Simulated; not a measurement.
# The cost of calculations on SiPO

SiPO has 3 atoms, and is taken here with a charge of +1 and with spin multiplicity 1. A run at the CCSD(T)/def2-QZVPP level (197 basis functions) needed 35 s, on 1 thread of an Arm Neoverse V2. Every run below took under a minute.

Neighbour distances: Si–P 2.06 Å, Si–O 1.51 Å. Single points, run with an electronic-structure code.

| Method | Basis | Energy (hartree) | Correlation energy (hartree) | Wall time | Hardware | Notes |
| --- | --- | --- | --- | --- | --- | --- |
| PBE | cc-pVDZ (50 functions) | −705.28955 | – | 9.5 s | 1 thread, Arm Neoverse V1 | unrestricted |
| r²SCAN | cc-pVDZ (50 functions) | −705.57395 | – | 28 s | 1 thread, Arm Neoverse V1 | unrestricted |
| HF | cc-pVDZ (50 functions) | −704.15454 | – | 3.2 s | 1 thread, Arm Neoverse V1 | unrestricted |
| B3LYP | cc-pVDZ (50 functions) | −705.69332 | – | 8.0 s | 1 thread, Arm Neoverse V1 | unrestricted |
| PBE0 | cc-pVDZ (50 functions) | −705.32602 | – | 8.0 s | 1 thread, Arm Neoverse V1 | unrestricted |
| ωB97M-V | cc-pVDZ (50 functions) | −705.60249 | – | 20 s | 1 thread, Arm Neoverse V1 | unrestricted |
| B2PLYP | cc-pVDZ (50 functions) | −705.35406 | – | 7.5 s | 1 thread, Arm Neoverse V1 | 11 frozen orbitals; unrestricted |
| MP2 | 6-31G (35 functions) | −704.21476 | −0.26269 | 0.57 s | 1 thread, Arm Neoverse V1 | no frozen orbitals |
| RPA@PBE | cc-pVDZ (50 functions) | −704.68593 | −0.57870 | 13 s | 1 thread, Arm Neoverse V1 | 11 frozen orbitals; unrestricted |
| CCSD(T) | cc-pVDZ (50 functions) | −704.51172 | −0.40555 | 1.9 s | 1 thread, Arm Neoverse V1 | 11 frozen orbitals |
| CCSD(T) | def2-QZVPP (197 functions) | −704.71039 | −0.52512 | 35 s | 1 thread, Arm Neoverse V2 | 11 frozen orbitals |

No ratio to PBE/cc-pVDZ is drawn for the higher levels, because of different hardware or settings or searches for a lower state. ⟨S²⟩ of the unrestricted determinant reaches 1.03, against 0.00 for a pure spin state.

The CCSD(T)/def2-QZVPP run was launched with `dft run in.yaml --threads 1 --pin off --events-out ev --progress --plain --max-ram 2393MiB`.

Each time is the wall time of a single run on a shared host, where other jobs can slow it. The times of the program are those of a development build of December 2026. Unless noted, its times include a search for a lower state from other starts. Results belong to these settings; their convergence is not shown here.
